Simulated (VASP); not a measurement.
# How long does r²SCAN take for AlNO?

The system is a slab of composition AlNO. A run at the r²SCAN-D3(BJ) level (3 atoms, 9×9×1 k mesh) needed 14 min in VASP, with 1 MPI rank on an Intel Xeon.

Cell: 3 atoms, edges of 3.121, 3.121 and 17.000 Å, angles of 90°, 90° and 120°. Single points with forces, stress and populations, computed with VASP 6.6.1. Settings: a 9×9×1 k mesh; spin-polarised. Hardware for each run: 1 MPI rank on an Intel Xeon.

| Method | Basis | Gap (eV) | Largest force (eV/Å) | Net moment (μB) | Wall time | Notes |
| --- | --- | --- | --- | --- | --- | --- |
| PBE-D3(BJ) | PAW (Al, N, O), 520 eV | none | 0.284 | 2.00 | 2.8 min |  |
| r²SCAN-D3(BJ) | PAW (Al, N, O), 580 eV | none | 0.245 | 2.00 | 14 min | also fields on a grid |

No ratio is drawn from the two times, since the runs differ in settings. The time of r²SCAN-D3(BJ) includes a first step with PBE, which took 4.1 min.

Each step of the r²SCAN-D3(BJ) run was launched with `mpirun -np 1 vasp_std > vasp.out`.

Times are wall-clock times, each measured once on a host shared with other jobs, which makes it rough. Results belong to these settings; their convergence is not shown here.
